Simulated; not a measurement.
# Timings for In4Sb3: PBE, PBE0 and more

In4Sb3 has 7 atoms, and is taken here as neutral and with spin multiplicity 2. A run at the PBE0-D4/def2-TZVP level (350 basis functions) needed 59 s, on 4 threads of an Arm Neoverse V2, building on an earlier run.

Neighbour distances: Sb–Sb 2.77 Å, In–Sb 2.90 to 3.07 Å, In–In 3.01 to 3.50 Å. Single points, computed with an electronic-structure code. Settings: def2-TZVP (350 functions); unrestricted; no search from other starts; core potential; started from an earlier run. Each run used 4 threads of an Arm Neoverse V2.
- PBE-D4 (also forces): 23 s; energy −1481.61996 hartree, dipole 1.09 D
- r²SCAN-D4: 52 s; energy −1482.14699 hartree
- PBE0-D4: 59 s; energy −1481.61799 hartree

No ratio to PBE-D4 is drawn for r²SCAN-D4 or PBE0-D4, since the runs differ in settings.

The PBE0-D4 run was launched with `dft run in.yaml --threads 4 --pin off --events-out ev --progress --plain --max-ram 6963MiB`.

Each time is the wall time of a single run on a host shared with other jobs, which makes it rough. The times of the program are those of a development build of December 2026. Results belong to these settings; their convergence is not shown here.
